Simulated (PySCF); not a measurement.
# C2HFNS at 2 levels of theory: results, times and hardware

C2HFNS (SMILES N#CC(F)[S-]) has 6 atoms, and is taken here with a charge of −1 and with spin multiplicity 1. An NMR calculation at the PBE0/pcSseg-1 level (97 basis functions) took 3.8 s in PySCF, on 1 thread of an Arm Neoverse V1. Every run below took under ten seconds.

Neighbour distances include: C–S 1.76 Å, C–F 1.43 Å, C–N 1.16 Å, C–C 1.47 Å. NMR calculation, run with PySCF 2.14.0 (with in-house routines). Settings: pcSseg-1 (97 functions); density fitting. PBE0 took 3.8 s on 1 thread of an Arm Neoverse V1. Result: mean C shielding 72.8 ppm, mean H shielding 24.28 ppm, HOMO–LUMO gap 5.37 eV.

The geometry is the same as above. Single point, run with PySCF 2.14.0 (with in-house routines). Settings: ma-def2-TZVP (187 functions); density fitting; continuum solvent, dichloromethane. ωB97X-D3(BJ) took 5.2 s on 1 thread of an Arm Neoverse V1. Result: energy −629.88249 hartree, HOMO–LUMO gap 9.23 eV.

Times are wall-clock times, each measured once on a host shared with other jobs, which makes it rough. The results hold for the settings shown, and need not be converged.
